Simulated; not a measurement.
# Cu3Al2 at 2 levels of theory: results, times and hardware

The system is a crystal of composition Cu3Al2. A run at the r²SCAN level (10 atoms, 10×10×6 k mesh) needed 6.2 min, on 1 thread of an Intel Xeon Gold 6455B (Sapphire Rapids). Every run below took under ten minutes.

Cell: 10 atoms, space group C2/c, edges of 5.064, 5.064 and 6.799 Å, angles of 108.2°, 108.2° and 53.1°, 13.07 Å³ per atom. Single points with forces, stress, bands on a path, DOS, Bader charges, populations and fields on a grid, run with an electronic-structure code. Settings: a 10×10×6 k mesh; no spin polarisation. Each one ran with 1 thread of an Intel Xeon Gold 6455B (Sapphire Rapids).
- PBE (plane waves to 420 eV with PAW): 4.4 min; no gap, pressure 0.0 GPa, largest force 0.005 eV/Å
- r²SCAN (plane waves to 500 eV with PAW): 6.2 min; no gap, pressure −4.4 GPa, largest force 0.012 eV/Å

No ratio is drawn from the two times, since the runs differ in settings.

The r²SCAN run was launched with `dft run input.yaml --threads 1 --pin off --max-ram 3072MiB --backend cpu --events-out ev --progress --plain --runs-dir out`.

Times are wall-clock times, each measured once on a host shared with other jobs, which makes it rough. The times of the program are those of a development build of December 2026. The results hold for the settings shown, and need not be converged.
